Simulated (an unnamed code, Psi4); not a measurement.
# The cost of calculations on SnH3Cl

SnH3Cl (SMILES [Cl][SnH3]) has 5 atoms, and is taken here as neutral and with spin multiplicity 3, which need not be its ground state. A run at the full CI/STO-3G level (39 basis functions) took 45 s in the unnamed code, on 1 thread of an Arm Neoverse V1.

Neighbour distances: Sn–Cl 2.33 Å, Sn–H 1.70 Å. Single points, computed with the unnamed code. Settings: STO-3G (39 functions); unrestricted. Each run used 1 thread of an Arm Neoverse V1.

| Method | Energy (hartree) | Correlation energy (hartree) | Wall time | Notes |
| --- | --- | --- | --- | --- |
| BLYP | −6421.88871 | – | 18 s |  |
| revPBE | −6421.66057 | – | 20 s |  |
| r²SCAN | −6422.26198 | – | 65 s |  |
| HF | −6419.38487 | – | 10 s |  |
| B3LYP | −6422.07948 | – | 24 s |  |
| HSE06 | −6421.67942 | – | 58 s |  |
| PBE0 | −6421.66619 | – | 31 s |  |
| MP2 | −6419.41916 | −0.03429 | 15 s | 23 frozen orbitals |
| CCSD(T) | −6419.44038 | −0.05551 | 15 s | 23 frozen orbitals |
| CCSDT | −6419.44070 | −0.05583 | 18 s | 23 frozen orbitals |
| CCSDT(Q) | −6419.44071 | −0.05584 | 20 s | 23 frozen orbitals |
| full CI | −6419.44072 | – | 45 s | 23 frozen orbitals |

No ratio to BLYP is drawn for the higher levels, because of different settings or searches for a lower state. CCSDT(Q) lies 0.33 millihartree below CCSD(T).

The geometry is the same as above. Single points, run with Psi4 1.11. Settings: def2-SVP (59 functions); unrestricted; core potential.

| Method | Energy (hartree) | Correlation energy (hartree) | Dipole (D) | Notes |
| --- | --- | --- | --- | --- |
| BLYP | −675.88239 | – | 2.32 | also forces |
| r²SCAN | −675.99520 | – | 0.59 |  |
| B3LYP | −676.03412 | – | 0.78 | also forces |
| B2PLYP | −675.50127 | – | – | 9 frozen orbitals; density fitting for correlation |
| MP2 | −674.43245 | −0.24359 | – | 9 frozen orbitals |
| CCSD(T) | −674.47704 | −0.28818 | – | 9 frozen orbitals |

No ratio to BLYP is drawn for the higher levels, since the runs differ in hardware or settings. MP2 gives 85 % of the correlation energy of CCSD(T). The T1 diagnostic reaches 0.088, so coupled cluster is less dependable here than usual.

The full CI/STO-3G run was launched with `dft run input.yaml --threads 1 --pin off --max-ram 2610MiB --events-out events.jsonl --progress --plain --runs-dir runs`.

Each time is the wall time of a single run on a shared host, where other jobs can slow it. The unnamed code was a development build of December 2026, and later builds may differ in speed. Unless noted, its times include a search for a lower state from other starts. Results belong to these settings; their convergence is not shown here.
